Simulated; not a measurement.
# B4P4: results and run times by method

B4P4 has 8 atoms, and is taken here as neutral and with spin multiplicity 1. A run at the CCSD(T)/def2-SVP level (128 basis functions) needed 2.9 s, on 4 threads of an AMD EPYC 9R45 (Zen 5), building on an earlier run. Every run below took under ten seconds.

Neighbour distances: B–P 1.81 Å, B–B 2.00 Å. Single points, run with an electronic-structure code. Settings: no search from other starts. Hardware for each run: 4 threads of an AMD EPYC 9R45 (Zen 5).

| Method | Basis | Energy (hartree) | Correlation energy (hartree) | HOMO–LUMO gap (eV) | Wall time | Notes |
| --- | --- | --- | --- | --- | --- | --- |
| PBE-D4 | def2-TZVP (272 functions) | −1464.12744 | – | 1.86 | 1.2 s | started from an earlier run |
| r²SCAN-D4 | def2-TZVP (272 functions) | −1464.72024 | – | 2.00 | 2.2 s | started from an earlier run |
| HF | 6-31G (88 functions) | −1461.34033 | – | 7.14 | 0.30 s |  |
| B3LYP-D4 | 6-31G (88 functions) | −1464.67206 | – | 2.81 | 0.55 s |  |
| BHLYP-D4 | def2-TZVP (272 functions) | −1464.79572 | – | 4.50 | 2.2 s | started from an earlier run |
| PBE0-D4 | def2-TZVP (272 functions) | −1464.23351 | – | 3.18 | 2.9 s | started from an earlier run |
| PBE-QIDH | def2-TZVP (272 functions) | −1463.84091 | – | – | 3.6 s | 24 frozen orbitals; started from an earlier run |
| MP2 | def2-TZVP (272 functions) | −1462.65557 | −0.98993 | – | 2.5 s | 24 frozen orbitals; started from an earlier run |
| RPA@PBE | def2-TZVP (272 functions) | −1463.15817 | −1.57441 | – | 2.9 s | 24 frozen orbitals; started from an earlier run |
| CCSD(T) | def2-SVP (128 functions) | −1461.99976 | −0.90567 | – | 2.9 s | 24 frozen orbitals; started from an earlier run |

No ratio to PBE-D4/def2-TZVP is drawn for the higher levels, because of different settings or a start from an earlier run.

The CCSD(T)/def2-SVP run was launched with `dft run in.yaml --threads 4 --pin off --events-out ev --progress --plain --max-ram 4787MiB`.

Each time is the wall time of a single run on a shared host, where other jobs can slow it. The program was a development build of December 2026, and later builds may differ in speed. Results belong to these settings; their convergence is not shown here.
